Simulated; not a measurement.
# Ga4S5 at 6 levels of theory: results, times and hardware

Ga4S5 has 9 atoms, and is taken here as neutral and with spin multiplicity 1. A run at the MP2/def2-SVP level (218 basis functions) took 9.0 s, on 4 threads of an Arm Neoverse V2, building on an earlier run. Every run below took under a minute.

Neighbour distances: Ga–S 2.15 to 2.40 Å, S–S 2.12 Å. Single points, run with an electronic-structure code. Settings: no search from other starts. Hardware for each run: 4 threads of an Arm Neoverse V2.

| Method | Basis | Energy (hartree) | Correlation energy (hartree) | HOMO–LUMO gap (eV) | Dipole (D) | Wall time | Notes |
| --- | --- | --- | --- | --- | --- | --- | --- |
| PBE-D4 | def2-SVP (218 functions) | −9687.13331 | – | 2.53 | – | 3.6 s | started from an earlier run |
| r²SCAN-D4 | def2-TZVP (377 functions) | −9690.61540 | – | 2.81 | 1.84 | 22 s | started from an earlier run; also forces |
| HF | 6-31G (173 functions) | −9679.42342 | – | 8.94 | – | 4.1 s |  |
| B3LYP-D4 | 6-31G (173 functions) | −9689.43514 | – | 3.76 | – | 6.5 s |  |
| PBE0-D4 | def2-SVP (218 functions) | −9687.43659 | – | 4.22 | – | 8.0 s | started from an earlier run |
| MP2 | def2-SVP (218 functions) | −9680.77985 | −1.42444 | – | – | 9.0 s | 61 frozen orbitals; started from an earlier run |

With matching settings and hardware, B3LYP-D4/6-31G took about 1.6 times as long as HF/6-31G. No ratio to HF/6-31G is drawn for PBE0-D4/def2-SVP or MP2/def2-SVP, since the runs differ in settings.

The MP2/def2-SVP run was launched with `dft run in.yaml --threads 4 --pin off --events-out ev --progress --plain --max-ram 6963MiB`.

Times are wall-clock times, each measured once on a host shared with other jobs, which makes it rough. The times of the program are those of a development build of December 2026. Results belong to these settings; their convergence is not shown here.
